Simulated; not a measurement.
# How long does CCSDT(Q) take for WNH3?

WNH3 has 5 atoms, and is taken here with a charge of +1 and with spin multiplicity 8, which need not be its ground state. A run at the CCSDT(Q)/def2-SVP level (61 basis functions) needed 15 s, on one NVIDIA H100 GPU and 2 threads of an AMD EPYC 7R13 (Zen 3). Every run below took under a minute.

Neighbour distances: W–N 2.15 Å, N–H 1.02 Å. Single points, run with an electronic-structure code. Settings: def2-SVP (61 functions); unrestricted; core potential.

| Method | Energy (hartree) | Correlation energy (hartree) | Wall time | Hardware | Notes |
| --- | --- | --- | --- | --- | --- |
| PBE | −122.90031 | – | 2.3 s | 1 thread, AMD EPYC 7R13 (Zen 3) |  |
| B97M-V | −122.92837 | – | 8.0 s | 1 thread, AMD EPYC 7R13 (Zen 3) |  |
| r²SCAN | −122.95941 | – | 4.6 s | 1 thread, AMD EPYC 7R13 (Zen 3) | also forces |
| HF | −122.03959 | – | 0.54 s | 1 thread, AMD EPYC 7R13 (Zen 3) |  |
| B3LYP | −122.95184 | – | 2.6 s | 1 thread, AMD EPYC 7R13 (Zen 3) |  |
| PBE0 | −122.87273 | – | 2.8 s | 1 thread, AMD EPYC 7R13 (Zen 3) | also forces |
| ωB97M-V | −122.80857 | – | 11 s | 1 thread, AMD EPYC 7R13 (Zen 3) | also forces |
| B2PLYP | −122.66660 | – | 2.3 s | 1 thread, AMD EPYC 7R13 (Zen 3) | 5 frozen orbitals |
| RPA@PBE | −122.41365 | −0.39456 | 3.7 s | 1 thread, AMD EPYC 7R13 (Zen 3) | 5 frozen orbitals |
| CCSD(T) | −122.27631 | −0.23672 | 12 s | 1 thread, AMD EPYC 7R13 (Zen 3) | 5 frozen orbitals; also forces |
| CCSDT(Q) | −122.27706 | −0.23747 | 15 s | 1 × NVIDIA H100 + 2 threads, AMD EPYC 7R13 (Zen 3) | 5 frozen orbitals |

No ratio to PBE is drawn for the higher levels, because of different hardware or settings or searches for a lower state. CCSDT(Q) lies 0.75 millihartree below CCSD(T).

The CCSDT(Q) run was launched with `dft run in.yaml --threads 2 --pin off --events-out ev --progress --plain --max-ram 24576MiB --backend cuda --devices 0, --max-vram 18GiB`.

Times are wall-clock times, each measured once on a shared host, where other jobs can slow it. Other jobs may have used the GPU too. The times of the program are those of a development build of December 2026. Unless noted, its times include a search for a lower state from other starts. Results belong to these settings; their convergence is not shown here.
